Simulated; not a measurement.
# How long does CCSD(T) take for B6P6?

B6P6 has 12 atoms, and is taken here as neutral and with spin multiplicity 1. A run at the CCSD(T)/def2-SVP level (192 basis functions) needed 88 s, on 4 threads of an Arm Neoverse V1, building on an earlier run. Every run below took under five minutes.

Neighbour distances: P–P 2.30 to 2.35 Å, B–P 1.88 to 2.38 Å, B–B 1.55 to 2.02 Å. Single points, computed with an electronic-structure code. Settings: no search from other starts. Each run used 4 threads of an Arm Neoverse V1.

| Method | Basis | Energy (hartree) | Correlation energy (hartree) | HOMO–LUMO gap (eV) | Wall time | Notes |
| --- | --- | --- | --- | --- | --- | --- |
| PBE-D4 | def2-SVP (192 functions) | −2195.37063 | – | 1.79 | 4.3 s | started from an earlier run |
| r²SCAN-D4 | def2-TZVP (408 functions) | −2197.09883 | – | 1.97 | 24 s | started from an earlier run |
| HF | 6-31G (132 functions) | −2191.97728 | – | 8.18 | 2.0 s |  |
| B3LYP-D4 | 6-31G (132 functions) | −2196.98851 | – | 3.06 | 4.0 s |  |
| HSE06-D3(BJ) | 6-31G* (192 functions) | −2196.13456 | – | – | 5.5 s |  |
| PBE0-D4 | def2-SVP (192 functions) | −2195.54626 | – | 3.37 | 6.5 s | started from an earlier run |
| CCSD(T) | def2-SVP (192 functions) | −2193.00448 | −1.35834 | – | 88 s | 36 frozen orbitals; started from an earlier run |

On like hardware and at like settings, B3LYP-D4/6-31G took about 1.9 times as long as HF/6-31G. No ratio to HF/6-31G is drawn for HSE06-D3(BJ)/6-31G*, PBE0-D4/def2-SVP or CCSD(T)/def2-SVP, since the runs differ in settings.

The CCSD(T)/def2-SVP run was launched with `dft run in.yaml --threads 4 --pin off --events-out ev --progress --plain --max-ram 6963MiB`.

Times are wall-clock times, each measured once on a shared host, where other jobs can slow it. The program was a development build of December 2026, and later builds may differ in speed. The results hold for the settings shown, and need not be converged.
